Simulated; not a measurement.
What HF and r²SCAN cost for C5H9N2O

C5H9N2O (SMILES Cn1cc(O)c[n+]1C) has 17 atoms, and is taken here with a charge of +1 and with spin multiplicity 1. A run at the r²SCAN-D4/def2-SVP level (157 basis functions) finished in 1.9 s, on 4 threads of an Arm Neoverse V2. Every run below took under ten seconds.

Neighbour distances include: C–O 1.33 Å, N–N 1.34 Å, C–N 1.34 to 1.43 Å, C–C 1.39 to 1.40 Å. Single points, run with an electronic-structure code. Each run used 4 threads of an Arm Neoverse V2.

Method     Basis                     Energy (hartree)  Wall time  Notes
r²SCAN-D4  def2-SVP (157 functions)  −379.91992        1.9 s      no search from other starts
HF         STO-3G (49 functions)     −373.40059        0.18 s

No cost ratio is given, since the runs differ in settings.

The r²SCAN-D4/def2-SVP run was launched with:
    dft run input.yaml --threads 4 --pin off --max-ram 7830MiB --events-out events.jsonl --progress --plain --runs-dir runs

Times are wall-clock times, each measured once on a shared host, where other jobs can slow it. The times of the program are those of a development build of December 2026. Unless noted, its times include a search for a lower state from other starts. The results hold for the settings shown, and need not be converged.
